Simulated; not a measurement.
# How long does CCSD(T) take for BSi2H6F?

BSi2H6F (SMILES B[SiH](F)[SiH3]) has 10 atoms, and is taken here as neutral and with spin multiplicity 1. A run at the CCSD(T)/def2-SVP level (94 basis functions) needed 7.5 s, on 1 thread of an Arm Neoverse V2. Every run below took under ten seconds.

Neighbour distances include: Si–Si 2.36 Å, Si–F 1.63 Å, B–Si 2.00 Å, Si–H 1.49 to 1.50 Å. Single points, computed with an electronic-structure code. Each one ran with 1 thread of an Arm Neoverse V2.

| Method | Basis | Energy (hartree) | Correlation energy (hartree) | Wall time | Notes |
| --- | --- | --- | --- | --- | --- |
| MP2 | def2-TZVPP (230 functions) | −706.17492 | −0.59578 | 7.5 s | 12 frozen orbitals |
| CCSD(T) | def2-SVP (94 functions) | −705.74338 | −0.53287 | 7.5 s | 12 frozen orbitals |

No cost ratio is given, since the runs differ in settings.

Another geometry was used too. Neighbour distances include: Si–Si 2.33 Å, Si–F 1.64 Å, B–Si 1.93 Å, Si–H 1.46 to 1.47 Å. Single point, computed with an electronic-structure code. Settings: def2-SVP (94 functions); no search from other starts. r²SCAN-D4 took 2.9 s on 1 thread of an Arm Neoverse V2. Result: energy −706.88112 hartree.

The CCSD(T)/def2-SVP run was launched with `dft run input.yaml --threads 1 --pin off --max-ram 2610MiB --events-out events.jsonl --progress --plain --runs-dir runs`.

Each time is the wall time of a single run on a host shared with other jobs, which makes it rough. The program was a development build of December 2026, and later builds may differ in speed. Unless noted, its times include a search for a lower state from other starts. The results hold for the settings shown, and need not be converged.
